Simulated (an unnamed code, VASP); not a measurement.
RuBr2 at 2 levels of theory: results, times and hardware

The system is a crystal of composition RuBr2. A relaxation of cell and atoms at the r²SCAN level (3 atoms, 6×6×4 k mesh) took 50 s in the unnamed code, on 1 thread of an Arm Neoverse V1.

Starting cell: 3 atoms, space group P-3m1, edges of 3.917, 3.917 and 6.586 Å, angles of 90°, 90° and 120°, 29.17 Å³ per atom. Relaxation of cell and atoms, computed with the unnamed code. Settings: plane waves to 500 eV with PAW; a 6×6×4 k mesh; no spin polarisation. r²SCAN took 50 s on 1 thread of an Arm Neoverse V1. Result: relaxed volume 24.48 Å³/atom, gap 1.49 eV.

Starting cell: 3 atoms, space group P-3m1, edges of 3.739, 3.739 and 6.031 Å, angles of 90°, 90° and 120°, 24.34 Å³ per atom. Relaxation of cell and atoms, computed with VASP 6.6.1. Settings: plane waves to 600 eV with PAW (Br, Ru_pv); a 10×10×6 k mesh; no spin polarisation; PBEsol. Result: relaxed volume 23.24 Å³/atom, gap 0.81 eV.

The r²SCAN run was launched with:
    dft run input.yaml --threads 1 --pin off --max-ram 2560MiB --backend cpu --events-out ev --progress --plain --runs-dir out

Each time is the wall time of a single run on a host shared with other jobs, which makes it rough. The unnamed code was a development build of December 2026, and later builds may differ in speed. Gaps are read on the k mesh, which can miss the band edges. The results hold for the settings shown, and need not be converged.
